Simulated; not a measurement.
# Timings for C2H7BrGaN: HF and r²SCAN

C2H7BrGaN has 12 atoms, and is taken here as neutral and with spin multiplicity 1. A run at the r²SCAN-D4/def2-SVP level (141 basis functions) needed 4.5 s, on 2 threads of an AMD EPYC 7R43 (Zen 3). Every run below took under ten seconds.

Neighbour distances include: Ga–Br 2.70 Å, C–Br 2.00 Å, Ga–N 1.82 Å, Ga–C 2.02 to 2.03 Å. Single points, run with an electronic-structure code. Hardware for each run: 2 threads of an AMD EPYC 7R43 (Zen 3).
- r²SCAN-D4 (def2-SVP, 141 functions; no search from other starts): 4.5 s; energy −4633.45217 hartree, HOMO–LUMO gap 4.60 eV
- HF (STO-3G, 58 functions): 0.99 s; energy −4578.20636 hartree

No cost ratio is given, since the runs differ in settings.

The r²SCAN-D4/def2-SVP run was launched with `dft run input.yaml --threads 2 --pin off --max-ram 5220MiB --events-out events.jsonl --progress --plain --runs-dir runs`.

Each time is the wall time of a single run on a shared host, where other jobs can slow it. The program was a development build of December 2026, and later builds may differ in speed. Unless noted, its times include a search for a lower state from other starts. The results hold for the settings shown, and need not be converged.
